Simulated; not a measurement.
# Timings for BHBrCl2F: PBE, CCSD(T) and more

BHBrCl2F has 6 atoms, and is taken here as neutral and with spin multiplicity 1. A run at the CCSD(T)/def2-TZVPP level (208 basis functions) took 2.4 min, on 4 threads of an Arm Neoverse V1. Every run below took under five minutes.

Neighbour distances: B–Br 1.92 Å, B–Cl 1.73 Å, F–H 0.92 Å. No bond of normal length joins BBrCl2 and HF, which come within 2.59 Å. The geometry need not be a minimum. Single points, run with an electronic-structure code. Each run used 4 threads of an Arm Neoverse V1.

| Method | Basis | Energy (hartree) | Correlation energy (hartree) | HOMO–LUMO gap (eV) | Wall time | Notes |
| --- | --- | --- | --- | --- | --- | --- |
| BLYP-D4 | def2-TZVPP (208 functions) | −3620.06266 | – | – | 1.8 s |  |
| PBE-D4 | def2-TZVPP (208 functions) | −3619.16246 | – | – | 1.9 s |  |
| B97M-V | def2-TZVPP (208 functions) | −3619.32566 | – | – | 8.0 s |  |
| r²SCAN-D4 | def2-TZVPP (208 functions) | −3619.92135 | – | – | 4.6 s |  |
| HF | STO-3G (47 functions) | −3576.88763 | – | – | 0.15 s |  |
| B3LYP-D4 | def2-TZVPP (208 functions) | −3620.12067 | – | – | 3.0 s |  |
| PBE0-D4 | def2-TZVPP (208 functions) | −3619.32806 | – | 6.92 | 3.5 s |  |
| ωB97M-V | def2-TZVPP (208 functions) | −3619.82977 | – | – | 9.5 s |  |
| PBE-QIDH | def2-TZVPP (208 functions) | −3618.83467 | – | – | 5.5 s | 21 frozen orbitals |
| MP2 | def2-QZVPP (373 functions) | −3617.80666 | −1.41252 | – | 17 s | 21 frozen orbitals |
| RPA@PBE | def2-TZVPP (208 functions) | −3617.83495 | −1.58081 | – | 4.8 s | 21 frozen orbitals |
| CCSD(T) | def2-TZVPP (208 functions) | −3617.41245 | −1.09806 | – | 2.4 min | 21 frozen orbitals |

On like hardware and at like settings, PBE-QIDH/def2-TZVPP took about 3.0 times as long as PBE-D4/def2-TZVPP, RPA@PBE/def2-TZVPP about 2.6 times and CCSD(T)/def2-TZVPP about 76 times. No ratio to PBE-D4/def2-TZVPP is drawn for MP2/def2-QZVPP, since the runs differ in settings.

The CCSD(T)/def2-TZVPP run was launched with `dft run in.yaml --threads 4 --pin off --events-out ev --progress --plain --max-ram 9574MiB`.

Each time is the wall time of a single run on a host shared with other jobs, which makes it rough. The program was a development build of December 2026, and later builds may differ in speed. Unless noted, its times include a search for a lower state from other starts. Results belong to these settings; their convergence is not shown here.
